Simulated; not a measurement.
# CaSi15C16H: results and run times by method

The system is a supercell of composition CaSi15C16H. A run at the HSE06 level (33 atoms, 1×1×1 shifted k mesh) took 23 s, on 8 threads of an Intel Xeon Platinum 8488C (Sapphire Rapids), building on an earlier run. Every run below took under a minute.

Cell: 33 atoms, edges of 6.188, 6.188 and 10.129 Å, angles of 90°, 90° and 120°, 10.18 Å³ per atom. Single points with forces, computed with an electronic-structure code. Settings: a 1×1×1 shifted k mesh; spin-polarised; total moment held. Each run used 8 threads of an Intel Xeon Platinum 8488C (Sapphire Rapids).
- PBE (plane waves to 550 eV with PAW (an earlier set)): 2.5 s; gap 0.59 eV, largest force 0.023 eV/Å, net moment 1.00 μB
- r²SCAN (plane waves to 500 eV with PAW (an earlier set)): 3.8 s; gap 0.95 eV, largest force 0.464 eV/Å, net moment 1.00 μB
- HSE06 (plane waves to 420 eV with PAW (an earlier set); started from an earlier run; also populations, field gradients and analysis of states): 23 s; largest force 0.371 eV/Å

No ratio to PBE is drawn for r²SCAN or HSE06, since the runs differ in settings. At one k point in this cell, the results of HSE06 may be off.

The HSE06 run was launched with `dft run input.yaml --threads 8 --pin off --max-ram 18841MiB --backend cpu --events-out ev --progress --plain --runs-dir out`.

Each time is the wall time of a single run on a shared host, where other jobs can slow it. The program was a development build of December 2026, and later builds may differ in speed. With spin, its times can include a search for a lower state. Gaps lie between the cell's highest filled and lowest empty level on the k mesh. The 1×1×1 mesh is coarse, and a denser one would cost more. Results belong to these settings; their convergence is not shown here.
